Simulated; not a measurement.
# Timings for Li9Nb7O24: PBE, HSE06 and more

The system is a supercell of composition Li9Nb7O24 with a charge of −2 per cell. A run at the HSE06 level (40 atoms, 1×1×1 shifted k mesh) needed 34 s, on 8 threads of an Arm Neoverse V2, building on an earlier run. Every run below took under a minute.

Cell: 40 atoms, edges of 5.550, 11.101 and 11.101 Å, angles of 55.7°, 10.90 Å³ per atom. Single points with forces, run with an electronic-structure code. Settings: a 1×1×1 shifted k mesh; no spin polarisation. Hardware for each run: 8 threads of an Arm Neoverse V2.
- PBE (plane waves to 550 eV with PAW (an earlier set)): 4.3 s; gap 3.32 eV, largest force 0.029 eV/Å
- r²SCAN (plane waves to 500 eV with PAW (an earlier set)): 6.5 s; gap 3.75 eV, largest force 0.338 eV/Å
- HSE06 (plane waves to 420 eV with PAW (an earlier set); started from an earlier run; also populations and analysis of states): 34 s; gap 4.94 eV, largest force 0.975 eV/Å

No ratio to PBE is drawn for r²SCAN or HSE06, since the runs differ in settings.

The HSE06 run was launched with `dft run input.yaml --threads 8 --pin off --max-ram 19783MiB --backend cpu --events-out ev --progress --plain --runs-dir out`.

Each time is the wall time of a single run on a shared host, where other jobs can slow it. The program was a development build of December 2026, and later builds may differ in speed. Gaps lie between the cell's highest filled and lowest empty level on the k mesh. The 1×1×1 mesh is coarse, and a denser one would cost more. Results belong to these settings; their convergence is not shown here.
